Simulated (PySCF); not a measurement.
# The cost of calculations on C3H8O2SSi

C3H8O2SSi (SMILES COC(=O)[SiH2]SC) has 15 atoms, and is taken here as neutral and with spin multiplicity 1. An NMR calculation at the PBE0/pcSseg-1 level (173 basis functions) finished in 23 s in PySCF, on 1 thread of an Arm Neoverse V2. Every run below took under a minute.

Neighbour distances include: Si–S 2.13 Å, C–S 1.83 Å, Si–C 1.93 Å, C–O 1.21 to 1.42 Å. NMR calculations, computed with PySCF 2.14.0 (with in-house routines). Settings: pcSseg-1 (173 functions); density fitting. Each one ran with 1 thread of an Arm Neoverse V2.
- PBE0 (also field gradients): 23 s; mean C shielding 100.7 ppm, mean H shielding 27.85 ppm, HOMO–LUMO gap 6.19 eV
- WP04: 19 s; mean C shielding 85.8 ppm, mean H shielding 28.33 ppm, HOMO–LUMO gap 5.16 eV

No ratio is drawn from the two times, since the runs differ in settings.

Each time is the wall time of a single run on a shared host, where other jobs can slow it. Results belong to these settings; their convergence is not shown here.
